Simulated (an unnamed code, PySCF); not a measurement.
C5H11NO: results and run times by method

C5H11NO (SMILES CC(C)N(C)C=O) has 18 atoms, and is taken here as neutral and with spin multiplicity 1. A run at the CCSD(T)/def2-SVP level (153 basis functions) took 50 s in the unnamed code, on 4 threads of an Arm Neoverse V1.

Neighbour distances: C–O 1.21 Å, C–N 1.34 to 1.46 Å, C–C 1.53 Å, C–H 1.09 to 1.11 Å. TDDFT calculations with polarisability, computed with PySCF 2.14.0 (with in-house routines). Settings: density fitting.

Method  Basis                      Lowest singlet excitation (eV)  HOMO–LUMO gap (eV)  Notes
OLYP    6-31++G** (192 functions)  4.59                            4.59                1 singlet and 2 triplets; Tamm–Dancoff
PBE0    def2-SVPD (231 functions)  5.80                            7.59                6 singlets and 2 triplets; also fields on a grid

Another geometry was used too. Neighbour distances: C–O 1.21 Å, C–N 1.36 to 1.46 Å, C–C 1.53 Å, C–H 1.10 to 1.12 Å. Single points, computed with the unnamed code. Hardware for each run: 4 threads of an Arm Neoverse V1.

Method   Basis                       Energy (hartree)  Correlation energy (hartree)  Wall time  Notes
MP2      def2-TZVPP (371 functions)  −326.49128        −1.30329                      12 s       7 frozen orbitals
CCSD(T)  def2-SVP (153 functions)    −325.98698        −1.16314                      50 s       7 frozen orbitals

No ratio is drawn from the two times, since the runs differ in settings.

Another geometry was used too. Neighbour distances: C–O 1.21 Å, C–N 1.34 to 1.45 Å, C–C 1.53 Å, C–H 1.09 to 1.11 Å. Single point, run with the unnamed code. Settings: def2-SVP (153 functions); no search from other starts. r²SCAN-D4 took 2.3 s on 4 threads of an Arm Neoverse V1. Result: energy −326.70997 hartree.

The CCSD(T)/def2-SVP run was launched with:
    dft run input.yaml --threads 4 --pin off --max-ram 8700MiB --events-out events.jsonl --progress --plain --runs-dir runs

Times are wall-clock times, each measured once on a host shared with other jobs, which makes it rough. The unnamed code was a development build of December 2026, and later builds may differ in speed. Unless noted, its times include a search for a lower state from other starts. Results belong to these settings; their convergence is not shown here.
